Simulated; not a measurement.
# TiSiH3SF3: results and run times by method

TiSiH3SF3 has 9 atoms, and is taken here as neutral and with spin multiplicity 1. A run at the CCSD(T)/def2-SVP level (124 basis functions) took 20 s, on 4 threads of an Arm Neoverse V1, building on an earlier run. Every run below took under a minute.

Neighbour distances include: Ti–S 2.28 Å, Ti–Si 3.36 Å, Ti–F 1.74 to 1.75 Å, Si–S 2.18 Å. Single points, computed with an electronic-structure code. Settings: no search from other starts. Each run used 4 threads of an Arm Neoverse V1.

| Method | Basis | Energy (hartree) | Correlation energy (hartree) | HOMO–LUMO gap (eV) | Wall time | Notes |
| --- | --- | --- | --- | --- | --- | --- |
| PBE-D4 | def2-TZVP (230 functions) | −1838.13454 | – | 2.95 | 3.2 s | started from an earlier run |
| r²SCAN-D4 | def2-TZVP (230 functions) | −1838.74719 | – | 3.28 | 7.0 s | started from an earlier run |
| HF | 6-31G (86 functions) | −1834.93891 | – | 11.54 | 0.70 s |  |
| B3LYP-D4 | def2-TZVP (230 functions) | −1839.00437 | – | 4.57 | 5.5 s | started from an earlier run |
| CAM-B3LYP-D4 | def2-TZVP (230 functions) | −1838.91531 | – | 7.43 | 6.0 s | started from an earlier run |
| r²SCAN0-D4 | def2-TZVP (230 functions) | −1838.64627 | – | 5.30 | 9.6 s | started from an earlier run |
| MP2 | def2-TZVP (230 functions) | −1836.78814 | −1.43413 | – | 4.5 s | 18 frozen orbitals; started from an earlier run |
| RPA@PBE | def2-TZVP (230 functions) | −1837.44560 | −2.24255 | – | 8.0 s | 18 frozen orbitals; started from an earlier run |
| CCSD(T) | def2-SVP (124 functions) | −1835.78203 | −1.17808 | – | 20 s | 18 frozen orbitals; started from an earlier run |

No ratio to PBE-D4/def2-TZVP is drawn for the higher levels, because of different settings or a start from an earlier run.

The CCSD(T)/def2-SVP run was launched with `dft run in.yaml --threads 4 --pin off --events-out ev --progress --plain --max-ram 4787MiB`.

Each time is the wall time of a single run on a shared host, where other jobs can slow it. The program was a development build of December 2026, and later builds may differ in speed. Results belong to these settings; their convergence is not shown here.
